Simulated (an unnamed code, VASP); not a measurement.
Ba3SrTi4O12 at 2 levels of theory: results, times and hardware

The system is an interface cell of composition Ba3SrTi4O12. A run at the HSE06 level (20 atoms, 4×4×1 k mesh) needed 64 s in the unnamed code, on 7 threads of an Arm Neoverse V2.

Cell: 20 atoms, edges of 3.970, 3.970 and 15.752 Å, angles of 90°. Single point with forces, populations and analysis of states, run with the unnamed code. Settings: plane waves to 420 eV with PAW; a 4×4×1 k mesh; no spin polarisation. HSE06 took 64 s on 7 threads of an Arm Neoverse V2. Result: gap 3.23 eV, largest force 0.083 eV/Å.

The cell is the same as above. Single point with forces and stress, run with VASP 6.6.1. Settings: plane waves to 520 eV with PAW (Ba_sv, O, Sr_sv, Ti_sv); a 5×5×1 k mesh; no spin polarisation; PBEsol with 1 MPI rank on an Intel Xeon. Result: gap 1.79 eV, largest force 0.046 eV/Å.

The HSE06 run was launched with:
    dft run in.yaml --threads 7 --pin off --max-ram 13300MiB --runs-dir r --events-out ev --progress --plain

Each time is the wall time of a single run on a shared host, where other jobs can slow it. The unnamed code was a development build of December 2026, and later builds may differ in speed. Gaps lie between the cell's highest filled and lowest empty level on the k mesh. Results belong to these settings; their convergence is not shown here.
